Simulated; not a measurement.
# Timings for Zr5Te4: PBE and r²SCAN

The system is a periodic cell of composition Zr5Te4. A relaxation of cell and atoms at the r²SCAN level (9 atoms, 10×6×6 k mesh) took 7.3 min, on 4 threads of an Arm Neoverse V1.

Starting cell: 9 atoms, edges of 3.885, 7.919 and 7.923 Å, angles of 86.6°, 75.8° and 75.9°, 25.46 Å³ per atom. Relaxations of cell and atoms, computed with an electronic-structure code. Settings: a 10×6×6 k mesh; no spin polarisation.
- PBE (plane waves to 420 eV with PAW): 11 min on 4 threads of an Intel Xeon at 2.5 GHz (Skylake/Cascade Lake); relaxed volume 25.37 Å³/atom, no gap
- r²SCAN (plane waves to 500 eV with PAW): 7.3 min on 4 threads of an Arm Neoverse V1; relaxed volume 25.44 Å³/atom, no gap

No ratio is drawn from the two times, since the runs differ in hardware and settings.

The r²SCAN run was launched with `dft run input.yaml --threads 4 --pin off --max-ram 8192MiB --backend cpu --events-out ev --progress --plain --runs-dir out`.

Each time is the wall time of a single run on a shared host, where other jobs can slow it. The program was a development build of December 2026, and later builds may differ in speed. Results belong to these settings; their convergence is not shown here.
